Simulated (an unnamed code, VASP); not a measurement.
# How long does HSE06 take for PtSO?

The system is a slab of composition PtSO. A run at the HSE06 level (3 atoms, 6×6×1 k mesh) finished in 86 s in the unnamed code, on one NVIDIA H100 GPU and 2 threads of an AMD EPYC 7R13 (Zen 3).

Cell: 3 atoms, edges of 3.342, 3.342 and 29.503 Å, angles of 90°, 90° and 120°. Single points with forces, stress and fields on a grid, run with the unnamed code. Settings: no spin polarisation.

| Method | Basis | k mesh | Gap (eV) | Largest force (eV/Å) | Wall time | Hardware | Notes |
| --- | --- | --- | --- | --- | --- | --- | --- |
| PBE | PAW, 420 eV | 12×12×1 | 0.52 | 0.317 | 7.3 s | 2 threads, AMD EPYC 7R13 (Zen 3) | also bands on a path |
| r²SCAN | PAW, 500 eV | 6×6×1 | 0.69 | 0.010 | 5.9 s | 4 threads, Arm Neoverse V1 |  |
| HSE06 | PAW, 420 eV | 6×6×1 | 1.39 | 0.437 | 86 s | 1 × NVIDIA H100 + 2 threads, AMD EPYC 7R13 (Zen 3) | also bands on a path |
| r²SCAN0 | PAW, 500 eV | 6×6×1 | 2.24 | 0.582 | 67 s | 1 × NVIDIA H100 + 2 threads, AMD EPYC 7R13 (Zen 3) | also bands on a path |
| r²SCANh | PAW, 500 eV | 6×6×1 | 1.29 | 0.242 | 43 s | 1 × NVIDIA H100 + 2 threads, AMD EPYC 7R13 (Zen 3) | also bands on a path |

No ratio to PBE is drawn for the higher levels, since the runs differ in hardware and settings.

The cell is the same as above. Single points with forces and stress, computed with VASP 6.6.1. Settings: plane waves to 520 eV with PAW (O, Pt, S); no spin polarisation. Each one ran with 1 MPI rank on an AMD EPYC (Zen 5).

| Method | k mesh | Gap (eV) | Largest force (eV/Å) |
| --- | --- | --- | --- |
| PBE | 12×12×1 | 0.51 | 0.284 |
| r²SCAN | 12×12×1 | 0.65 | 0.040 |
| HSE06 | 6×6×1 | 1.38 | 0.414 |

From PBE to r²SCAN the gap goes from 0.51 to 0.65 eV. r²SCAN and HSE06 include a first step with PBE.

The starting cell is the same as above. Relaxation of the atoms and part of the cell, computed with the unnamed code. Settings: plane waves to 420 eV with PAW; a 6×6×1 k mesh; no spin polarisation. HSE06 took 3.3 min on one NVIDIA H100 GPU and 2 threads of an AMD EPYC 7R13 (Zen 3). Result: gap 1.48 eV.

Another structure of this composition, at the start: 3 atoms, edges of 3.405, 3.405 and 29.503 Å, angles of 90°, 90° and 120°. Relaxations of the atoms and part of the cell, run with the unnamed code. Settings: a 12×12×1 k mesh; no spin polarisation. Each one ran with one NVIDIA H100 GPU and 2 threads of an AMD EPYC 7R13 (Zen 3).

| Method | Basis | Gap (eV) | Wall time |
| --- | --- | --- | --- |
| LDA | PAW, 420 eV | 0.48 | 42 s |
| r²SCAN | PAW, 500 eV | 0.66 | 9.8 s |

No ratio is drawn from the two times, since the runs differ in settings.

Each step of the HSE06 (VASP) run was launched with `mpirun -np 1 vasp_std > vasp.out`.

Times are wall-clock times, each measured once on a shared host, where other jobs can slow it. Other jobs may have used the GPU too. The unnamed code was a development build of December 2026, and later builds may differ in speed. Gaps lie between the cell's highest filled and lowest empty level on the k mesh. The results hold for the settings shown, and need not be converged.
